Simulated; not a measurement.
# How long does CCSD(T) take for C2H5F2Ga?

C2H5F2Ga (SMILES C[CH2][Ga]([F])[F]) has 10 atoms, and is taken here as neutral and with spin multiplicity 1. A run at the CCSD(T)/def2-TZVPP level (242 basis functions) finished in 3.9 min, on 4 threads of an Arm Neoverse V1. Every run below took under five minutes.

Neighbour distances: Ga–F 1.75 Å, Ga–C 1.95 Å, C–C 1.52 Å, C–H 1.09 Å. Single points, run with an electronic-structure code. Each run used 4 threads of an Arm Neoverse V1.

| Method | Basis | Energy (hartree) | Correlation energy (hartree) | HOMO–LUMO gap (eV) | Dipole (D) | Wall time | Notes |
| --- | --- | --- | --- | --- | --- | --- | --- |
| LDA | def2-TZVPP (242 functions) | −2198.92721 | – | 5.81 | – | 1.3 s |  |
| revPBE-D4 | def2-TZVPP (242 functions) | −2203.76203 | – | 5.96 | – | 2.1 s |  |
| B97M-V | def2-TZVPP (242 functions) | −2203.53750 | – | 6.33 | – | 11 s |  |
| r²SCAN-D4 | def2-TZVPP (242 functions) | −2203.83994 | – | 6.54 | 3.72 | 5.5 s | also forces |
| HSE06-D4 | def2-TZVPP (242 functions) | −2203.42763 | – | 7.40 | – | 3.4 s |  |
| PBE0-D4 | def2-TZVPP (242 functions) | −2203.44144 | – | 8.18 | – | 3.1 s |  |
| ωB97X-V | def2-TZVPP (242 functions) | −2203.71299 | – | 12.51 | – | 8.5 s |  |
| B2PLYP | def2-TZVPP (242 functions) | −2203.43769 | – | – | – | 6.0 s | 13 frozen orbitals |
| MP2 | def2-QZVPP (467 functions) | −2202.44138 | −1.39663 | – | – | 25 s | 13 frozen orbitals |
| RPA@PBE | def2-TZVPP (242 functions) | −2202.58378 | −1.67179 | – | – | 5.5 s | 13 frozen orbitals |
| CCSD(T) | def2-TZVPP (242 functions) | −2202.12283 | −1.13211 | – | – | 3.9 min | 13 frozen orbitals |

With matching settings and hardware, B2PLYP/def2-TZVPP took about 4.6 times as long as LDA/def2-TZVPP, RPA@PBE/def2-TZVPP about 4.2 times and CCSD(T)/def2-TZVPP about 180 times. No ratio to LDA/def2-TZVPP is drawn for r²SCAN-D4/def2-TZVPP or MP2/def2-QZVPP, since the runs differ in settings.

The CCSD(T)/def2-TZVPP run was launched with `dft run in.yaml --threads 4 --pin off --events-out ev --progress --plain --max-ram 10444MiB`.

Times are wall-clock times, each measured once on a host shared with other jobs, which makes it rough. The program was a development build of December 2026, and later builds may differ in speed. Unless noted, its times include a search for a lower state from other starts. Results belong to these settings; their convergence is not shown here.
